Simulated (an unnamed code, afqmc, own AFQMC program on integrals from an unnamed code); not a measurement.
# HfCl at 11 levels of theory: results, times and hardware

HfCl has 2 atoms, and is taken here as neutral and with spin multiplicity 2. A run at the CCSDT(Q)/def2-SVP level (50 basis functions) took 26 s in the unnamed code, on 1 thread of an Intel Xeon 6975P-C (Granite Rapids).

Neighbour distances: Hf–Cl 2.30 Å. Single points, run with the unnamed code. Settings: core potential.

| Method | Basis | Energy (hartree) | Correlation energy (hartree) | Wall time | Hardware | Notes |
| --- | --- | --- | --- | --- | --- | --- |
| PBE | def2-SVP (50 functions) | −507.85021 | – | 8.0 s | 1 thread, Intel Xeon 6975P-C (Granite Rapids) | unrestricted |
| r²SCAN | def2-SVP (50 functions) | −508.00866 | – | 27 s | 1 thread, Intel Xeon 6975P-C (Granite Rapids) | unrestricted |
| HF | def2-SVP (50 functions) | −506.81833 | – | 0.99 s | 1 thread, Intel Xeon 6975P-C (Granite Rapids) | unrestricted |
| B3LYP | def2-SVP (50 functions) | −508.05706 | – | 2.4 s | 1 thread, Intel Xeon 6975P-C (Granite Rapids) | unrestricted |
| PBE0 | def2-SVP (50 functions) | −507.85501 | – | 2.5 s | 1 thread, Intel Xeon 6975P-C (Granite Rapids) | unrestricted |
| ωB97M-V | def2-SVP (50 functions) | −507.92530 | – | 11 s | 1 thread, Intel Xeon 6975P-C (Granite Rapids) | unrestricted |
| B2PLYP | def2-SVP (50 functions) | −507.70264 | – | 2.6 s | 1 thread, Intel Xeon 6975P-C (Granite Rapids) | 9 frozen orbitals; unrestricted |
| RPA@PBE | def2-SVP (50 functions) | −507.12691 | −0.33750 | 11 s | 1 thread, Intel Xeon 6975P-C (Granite Rapids) | 9 frozen orbitals; unrestricted |
| CCSD(T) | def2-SVP (50 functions) | −507.02711 | −0.20878 | 5.5 s | 1 thread, Intel Xeon 6975P-C (Granite Rapids) | 9 frozen orbitals; unrestricted |
| CCSD(T) | def2-TZVPP (98 functions) | −507.27878 | −0.29881 | 47 s | 1 × NVIDIA H100 + 2 threads, AMD EPYC 7R13 (Zen 3) | 9 frozen orbitals; restricted open-shell; also forces |
| CCSDT(Q) | def2-SVP (50 functions) | −507.02869 | −0.21036 | 26 s | 1 thread, Intel Xeon 6975P-C (Granite Rapids) | 9 frozen orbitals; unrestricted |

No ratio to PBE/def2-SVP is drawn for the higher levels, because of different hardware or settings or searches for a lower state. ⟨S²⟩ of the unrestricted determinant reaches 1.13, against 0.75 for a pure spin state. CCSDT(Q)/def2-SVP lies 1.58 millihartree below CCSD(T)/def2-SVP. The T1 diagnostic reaches 0.063, so coupled cluster is less dependable here than usual.

The geometry is the same as above. Single points, run with afqmc (an in-house AFQMC program). Settings: def2-SVP (50 functions); unrestricted; 11 correlated electrons; integrals made beforehand.

| Method | Energy (hartree) | Hardware | Notes |
| --- | --- | --- | --- |
| AFQMC/HF | −507.02496 | 1 thread, AMD EPYC 9R45 (Zen 5) | phaseless, with the HF trial state; statistical error 1.61 millihartree |
| AFQMC/HF | −507.02907 | 1 × NVIDIA H100 + 2 threads, AMD EPYC 7R13 (Zen 3) | phaseless, with the HF trial state; statistical error 0.78 millihartree |

The CCSDT(Q)/def2-SVP run was launched with `dft run in.yaml --threads 1 --pin off --events-out ev --progress --plain --max-ram 2393MiB`.

Times are wall-clock times, each measured once on a host shared with other jobs, which makes it rough. Other jobs may have used the GPU too. The times of the unnamed code are those of a development build of December 2026. Unless noted, its times include a search for a lower state from other starts. Results belong to these settings; their convergence is not shown here.
